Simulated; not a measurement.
# MgBH2: results and run times by method

MgBH2 has 4 atoms, and is taken here as neutral and with spin multiplicity 2. A run at the CCSD(T)/def2-TZVPP level (91 basis functions) needed 8.5 s, on 2 threads of an Arm Neoverse V2. Every run below took under ten seconds.

Neighbour distances: Mg–B 2.34 Å, B–H 1.20 Å. Single points, computed with an electronic-structure code. Settings: def2-TZVPP (91 functions); unrestricted. Hardware for each run: 2 threads of an Arm Neoverse V2.

| Method | Energy (hartree) | Correlation energy (hartree) | Wall time | Notes |
| --- | --- | --- | --- | --- |
| PBE-D4 | −225.86728 | – | 1.7 s |  |
| r²SCAN-D4 | −225.99038 | – | 6.0 s |  |
| B3LYP-D4 | −226.07374 | – | 2.0 s |  |
| PBE0-D4 | −225.89489 | – | 2.2 s |  |
| ωB97M-V | −226.00195 | – | 6.5 s |  |
| CCSD(T) | −225.70512 | −0.31702 | 8.5 s | 2 frozen orbitals |

No ratio to PBE-D4 is drawn for the higher levels, because of different settings or searches for a lower state.

The CCSD(T) run was launched with `dft run in.yaml --threads 2 --pin off --events-out ev --progress --plain --max-ram 4352MiB`.

Times are wall-clock times, each measured once on a shared host, where other jobs can slow it. The times of the program are those of a development build of December 2026. Unless noted, its times include a search for a lower state from other starts. The results hold for the settings shown, and need not be converged.
